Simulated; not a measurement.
Timings for CH5BTe: PBE, CCSD(T) and more

CH5BTe has 8 atoms, and is taken here as neutral and with spin multiplicity 1. A run at the CCSD(T)/def2-TZVPP level (182 basis functions) took 66 s, on 2 threads of an Arm Neoverse V2. Every run below took under five minutes.

Neighbour distances include: C–Te 2.19 Å, B–Te 2.44 Å, B–C 1.54 Å, Te–H 1.66 Å. Single points, computed with an electronic-structure code. Settings: def2-TZVPP (182 functions); core potential. Hardware for each run: 2 threads of an Arm Neoverse V2.

Method     Energy (hartree)  Correlation energy (hartree)  HOMO–LUMO gap (eV)  Wall time  Notes
PBE-D4     −333.88442        –                             –                   1.9 s
r²SCAN-D4  −334.05214        –                             –                   3.9 s
B3LYP-D4   −334.10048        –                             –                   2.2 s
PBE0-D4    −333.91775        –                             5.91                2.3 s
ωB97M-V    −333.91436        –                             –                   8.5 s
CCSD(T)    −333.25136        −0.78970                      –                   66 s       6 frozen orbitals

With matching settings and hardware, r²SCAN-D4 took about 2.1 times as long as PBE-D4, ωB97M-V about 4.6 times and CCSD(T) about 35 times.

The CCSD(T) run was launched with:
    dft run in.yaml --threads 2 --pin off --events-out ev --progress --plain --max-ram 4352MiB

Times are wall-clock times, each measured once on a host shared with other jobs, which makes it rough. The program was a development build of December 2026, and later builds may differ in speed. Unless noted, its times include a search for a lower state from other starts. The results hold for the settings shown, and need not be converged.
